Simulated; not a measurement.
# C12H22 at 4 levels of theory: results, times and hardware

C12H22 has 34 atoms, and is taken here with a charge of −1 and with spin multiplicity 2. A run at the PBE0-D4/def2-SVP level (278 basis functions) needed 22 s, on 4 threads of an Intel Xeon Platinum 8488C (Sapphire Rapids). Every run below took under five minutes.

Neighbour distances: C–C 1.22 to 1.54 Å, C–H 1.07 to 1.11 Å. Single points, computed with an electronic-structure code. Settings: def2-SVP (278 functions); unrestricted; no search from other starts. Each one ran with 4 threads of an Intel Xeon Platinum 8488C (Sapphire Rapids).

| Method | Energy (hartree) | Wall time | Notes |
| --- | --- | --- | --- |
| LDA | −465.58899 | 4.0 s | started from an earlier run |
| PBE-D4 | −469.40598 | 9.0 s | started from an earlier run |
| PBE0-D4 | −469.48169 | 22 s |  |

No ratio to PBE-D4 is drawn for PBE0-D4, since the runs differ in settings. The highest filled level lies above zero in at least one run, where the extra charge is then held only by the finite basis.

The starting geometry is the same as above. Geometry optimisation, computed with an electronic-structure code. Settings: def2-SVP (278 functions); unrestricted; no search from other starts. r²SCAN-D4 took 2.9 min on 4 threads of an Intel Xeon Platinum 8488C (Sapphire Rapids). Result: energy −469.76014 hartree.

The highest filled level lies above zero in at least one run, where the extra charge is then held only by the finite basis.

The PBE0-D4 run was launched with `dft run in.yaml --threads 4 --pin off --events-out ev --progress --plain --max-ram 6963MiB`.

Times are wall-clock times, each measured once on a host shared with other jobs, which makes it rough. The program was a development build of December 2026, and later builds may differ in speed. Results belong to these settings; their convergence is not shown here.
